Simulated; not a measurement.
# How long does r²SCAN take for CsAg2?

The system is a crystal of composition CsAg2. A run at the r²SCAN level (3 atoms, 12×12×8 k mesh) needed 1.7 min, on 1 thread of an Arm Neoverse V1. Every run below took under five minutes.

Cell: 3 atoms, space group P6/mmm, edges of 4.850, 4.850 and 5.462 Å, angles of 90°, 90° and 120°, 37.09 Å³ per atom. Single points with forces and stress, computed with an electronic-structure code. Settings: no spin polarisation. Hardware for each run: 1 thread of an Arm Neoverse V1.

| Method | Basis | k mesh | Gap (eV) | Pressure (GPa) | Wall time | Notes |
| --- | --- | --- | --- | --- | --- | --- |
| PBE | PAW, 420 eV | 6×6×4 | none | 0.0 | 4.4 s |  |
| r²SCAN | PAW, 500 eV | 12×12×8 | none | −1.0 | 1.7 min | also bands on a path, DOS, Bader charges and populations |

No ratio is drawn from the two times, since the runs differ in settings.

The r²SCAN run was launched with `dft run input.yaml --threads 1 --pin off --max-ram 3072MiB --backend cpu --events-out ev --progress --plain --runs-dir out`.

Each time is the wall time of a single run on a shared host, where other jobs can slow it. The program was a development build of December 2026, and later builds may differ in speed. The results hold for the settings shown, and need not be converged.
